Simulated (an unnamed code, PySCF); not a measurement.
# How long does CCSD(T) take for C2H9NSi?

C2H9NSi (SMILES CCN[SiH3]) has 13 atoms, and is taken here as neutral and with spin multiplicity 1. A run at the CCSD(T)/def2-TZVPP level (261 basis functions) needed 4.1 min in the unnamed code, on 4 threads of an AMD EPYC.

Neighbour distances include: Si–N 1.72 Å, C–N 1.45 Å, C–C 1.52 Å, Si–H 1.49 to 1.50 Å. Single points, run with the unnamed code. Each run used 4 threads of an AMD EPYC.

| Method | Basis | Energy (hartree) | Correlation energy (hartree) | HOMO–LUMO gap (eV) | Dipole (D) | Wall time | Notes |
| --- | --- | --- | --- | --- | --- | --- | --- |
| LDA | def2-TZVPP (261 functions) | −423.53999 | – | 5.00 | – | 5.6 s |  |
| revPBE-D4 | def2-TZVPP (261 functions) | −425.86560 | – | 5.18 | – | 9.1 s |  |
| B97M-V | def2-TZVPP (261 functions) | −425.86341 | – | 5.71 | – | 21 s |  |
| r²SCAN-D4 | def2-TZVPP (261 functions) | −425.83521 | – | 5.88 | 1.32 | 14 s | also forces |
| BHLYP-D4 | def2-TZVPP (261 functions) | −425.87262 | – | 9.33 | – | 11 s |  |
| HSE06-D4 | def2-TZVPP (261 functions) | −425.64713 | – | 6.53 | – | 11 s |  |
| PBE0-D4 | def2-TZVPP (261 functions) | −425.66279 | – | 7.30 | – | 10 s |  |
| B2PLYP | def2-TZVPP (261 functions) | −425.69999 | – | – | – | 14 s | 8 frozen orbitals |
| MP2 | def2-QZVPP (511 functions) | −425.19750 | −0.74391 | – | – | 50 s | 8 frozen orbitals |
| RPA@PBE | def2-TZVPP (261 functions) | −425.60010 | −1.20942 | – | – | 10 s | 8 frozen orbitals |
| CCSD(T) | def2-TZVPP (261 functions) | −425.21422 | −0.77677 | – | – | 4.1 min | 8 frozen orbitals |

With matching settings and hardware, B2PLYP/def2-TZVPP took about 0.66 times as long as B97M-V/def2-TZVPP, RPA@PBE/def2-TZVPP about 0.49 times and CCSD(T)/def2-TZVPP about 12 times. A ratio under one can come from fewer iterations or a quieter host. No ratio to B97M-V/def2-TZVPP is drawn for BHLYP-D4/def2-TZVPP or MP2/def2-QZVPP, because of different settings or possibly different loads on the hosts.

Another geometry was used too. Neighbour distances include: Si–N 1.73 Å, C–N 1.45 Å, C–C 1.52 Å, Si–H 1.49 to 1.50 Å. NMR calculations, computed with PySCF 2.14.0 (with in-house routines). Settings: pcSseg-2 (277 functions); density fitting. Each one ran with 1 thread of an Arm Neoverse V1.

| Method | Mean C shielding (ppm) | Mean H shielding (ppm) | HOMO–LUMO gap (eV) |
| --- | --- | --- | --- |
| PBE | 144.9 | 28.57 | 4.90 |
| PBE0 | 151.1 | 28.73 | 7.01 |

The CCSD(T)/def2-TZVPP run was launched with `dft run in.yaml --threads 4 --pin off --events-out ev --progress --plain --max-ram 10444MiB`.

Each time is the wall time of a single run on a host shared with other jobs, which makes it rough. The times of the unnamed code are those of a development build of December 2026. Unless noted, its times include a search for a lower state from other starts. The results hold for the settings shown, and need not be converged.
